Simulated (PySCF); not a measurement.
# Timings for C3H8O3Si: LDA, PBE0 and more

C3H8O3Si (SMILES CC(=O)OCO[SiH3]) has 15 atoms, and is taken here as neutral and with spin multiplicity 1. An NMR calculation at the PBE0/pcSseg-1 level (166 basis functions) finished in 20 s in PySCF, on 1 thread of an Arm Neoverse V2. Every run below took under five minutes.

Neighbour distances include: Si–O 1.64 Å, C–O 1.20 to 1.42 Å, C–C 1.50 Å, Si–H 1.46 Å. NMR calculations, run with PySCF 2.14.0 (with in-house routines). Settings: density fitting. Each run used 1 thread of an Arm Neoverse V2.

| Method | Basis | Mean C shielding (ppm) | Mean H shielding (ppm) | HOMO–LUMO gap (eV) | Wall time | Notes |
| --- | --- | --- | --- | --- | --- | --- |
| LDA | Sadlej pVTZ (248 functions) | 96.1 | 27.10 | 5.29 | 76 s | also field gradients |
| B97-2 | 6-31++G** (178 functions) | 107.2 | 27.93 | 7.78 | 22 s |  |
| PBE0 | pcSseg-1 (166 functions) | 89.9 | 27.68 | 8.23 | 20 s | also field gradients |

No ratio to LDA is drawn for B97-2/6-31++G** or PBE0/pcSseg-1, since the runs differ in settings.

Times are wall-clock times, each measured once on a host shared with other jobs, which makes it rough. Results belong to these settings; their convergence is not shown here.
